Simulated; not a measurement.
# CH3FN: results and run times by method

CH3FN (SMILES [NH3+][C]F) has 6 atoms, and is taken here with a charge of +1 and with spin multiplicity 3, which need not be its ground state. A run at the CCSD(T)/def2-TZVPP level (135 basis functions) finished in 86 s, on 1 thread of an Arm Neoverse V1.

Neighbour distances: C–F 1.30 Å, C–N 1.42 Å, N–H 1.04 to 1.05 Å. Single points, run with an electronic-structure code. Settings: unrestricted. Each one ran with 1 thread of an Arm Neoverse V1.

| Method | Basis | Energy (hartree) | Wall time | Notes |
| --- | --- | --- | --- | --- |
| r²SCAN-D4 | def2-SVP (57 functions) | −193.82320 | 2.2 s | no search from other starts |
| HF | STO-3G (18 functions) | −190.61600 | 0.10 s |  |

No ratio is drawn from the two times, since the runs differ in settings.

Another geometry was used too. Neighbour distances: C–F 1.28 Å, C–N 1.46 Å, N–H 1.03 Å. Single point, run with an electronic-structure code. Settings: def2-TZVPP (135 functions); unrestricted. CCSD(T) (3 frozen orbitals) took 86 s on 1 thread of an Arm Neoverse V1. Result: energy −193.80148 hartree, correlation energy −0.59685 hartree.

The CCSD(T)/def2-TZVPP run was launched with `dft run input.yaml --threads 1 --pin off --max-ram 2610MiB --events-out events.jsonl --progress --plain --runs-dir runs`.

Times are wall-clock times, each measured once on a shared host, where other jobs can slow it. The program was a development build of December 2026, and later builds may differ in speed. Unless noted, its times include a search for a lower state from other starts. The results hold for the settings shown, and need not be converged.
